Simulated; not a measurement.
# CHBO2: results and run times by method

CHBO2 (SMILES [CH]OB=O) has 5 atoms, and is taken here as neutral and with spin multiplicity 3, which need not be its ground state. A run at the r²SCAN-D4/def2-SVP level (61 basis functions) finished in 2.1 s, on 1 thread of an Arm Neoverse V2. Every run below took under ten seconds.

Neighbour distances: C–O 1.29 Å, B–O 1.21 to 1.28 Å, C–H 1.07 Å. Single points, run with an electronic-structure code. Settings: unrestricted. Hardware for each run: 1 thread of an Arm Neoverse V2.
- r²SCAN-D4 (def2-SVP, 61 functions; no search from other starts): 2.1 s; energy −213.65966 hartree
- HF (STO-3G, 21 functions): 0.12 s; energy −209.99724 hartree

No cost ratio is given, since the runs differ in settings.

The r²SCAN-D4/def2-SVP run was launched with `dft run input.yaml --threads 1 --pin off --max-ram 2610MiB --events-out events.jsonl --progress --plain --runs-dir runs`.

Each time is the wall time of a single run on a host shared with other jobs, which makes it rough. The program was a development build of December 2026, and later builds may differ in speed. Unless noted, its times include a search for a lower state from other starts. Results belong to these settings; their convergence is not shown here.
